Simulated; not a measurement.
What PBE and HSE06 cost for Ga47N47S

The system is a supercell of composition Ga47N47S. A run at the HSE06 level (95 atoms, 1×1×1 shifted k mesh) needed 65 s, on one NVIDIA H100 GPU and 4 threads of an AMD EPYC 7R13 (Zen 3), building on an earlier run. Every run below took under five minutes.

Cell: 95 atoms, edges of 11.150, 11.150 and 10.487 Å, angles of 90°, 90° and 120°, 11.88 Å³ per atom. Single points with forces, computed with an electronic-structure code. Settings: a 1×1×1 shifted k mesh; no spin polarisation. Each one ran with one NVIDIA H100 GPU and 4 threads of an AMD EPYC 7R13 (Zen 3).

Method  Basis                         Gap (eV)  Largest force (eV/Å)  Wall time  Notes
PBE     PAW (an earlier set), 420 eV  0.02      0.027                 2.1 s      started from an earlier run
r²SCAN  PAW (an earlier set), 500 eV  0.02      0.313                 5.2 s
HSE06   PAW (an earlier set), 420 eV  0.28      0.228                 65 s       started from an earlier run; also populations and analysis of states

No ratio to PBE is drawn for r²SCAN or HSE06, since the runs differ in settings. From PBE to HSE06 the gap goes from 0.02 to 0.28 eV. At one k point in this cell, the results of HSE06 may be off.

Each time is the wall time of a single run on a host shared with other jobs, which makes it rough. Other jobs may have used the GPU too. The times of the program are those of a development build of December 2026. Gaps lie between the cell's highest filled and lowest empty level on the k mesh. Results belong to these settings; their convergence is not shown here.
